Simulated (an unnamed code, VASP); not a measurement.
# Timings for Ga15P16: PBE, r²SCANh and more

The system is a supercell of composition Ga15P16 with a charge of −2 per cell. A run at the r²SCANh level (31 atoms, 1×1×1 k mesh) finished in 18 min in VASP, on one NVIDIA H100 GPU and 4 MPI ranks on an AMD EPYC 7R13 (Zen 3).

Cell: 31 atoms, edges of 9.442 Å, angles of 109.5°, 20.91 Å³ per atom. Single points with forces, stress and populations, run with VASP 6.6.1. Settings: a 1×1×1 k mesh; spin-polarised; total moment held.

| Method | Basis | Largest force (eV/Å) | Net moment (μB) | Wall time | Hardware | Notes |
| --- | --- | --- | --- | --- | --- | --- |
| PBE | PAW (Ga_d, P), 400 eV | 0.020 | 1.00 | 5.8 min | 1 MPI rank, Intel Xeon |  |
| r²SCANh | PAW (Ga_d, P), 440 eV | 0.342 | 1.00 | 18 min | 1 × NVIDIA H100 + 4 MPI ranks, AMD EPYC 7R13 (Zen 3) | PRECFOCK = Fast; also fields on a grid |

No cost ratio is given, since the runs differ in hardware and settings. The time of r²SCANh includes a first step with PBE, which took 3.4 min. A busy host probably lengthened the run of r²SCANh.

Cell: 31 atoms, edges of 9.442 Å, angles of 109.5°, 20.91 Å³ per atom. Its atoms' positions may differ from those above. Single points with forces, computed with the unnamed code. Settings: spin-polarised; total moment held. Hardware for each run: 8 threads of an Arm Neoverse V1.

| Method | Basis | k mesh | Gap (eV) | Largest force (eV/Å) | Net moment (μB) |
| --- | --- | --- | --- | --- | --- |
| PBE | PAW (an earlier set), 420 eV | 2×2×2 shifted | none | 0.190 | 1.00 |
| r²SCAN | PAW (an earlier set), 500 eV | 1×1×1 shifted | 0.10 | 0.272 | 1.00 |

Each step of the r²SCANh run was launched with `mpirun -np 4 vasp_gam > vasp.out`.

Each time is the wall time of a single run on a shared host, where other jobs can slow it. Other jobs may have used the GPU too. Gaps lie between the cell's highest filled and lowest empty level on the k mesh. The 1×1×1 mesh is coarse, and a denser one would cost more. Results belong to these settings; their convergence is not shown here.
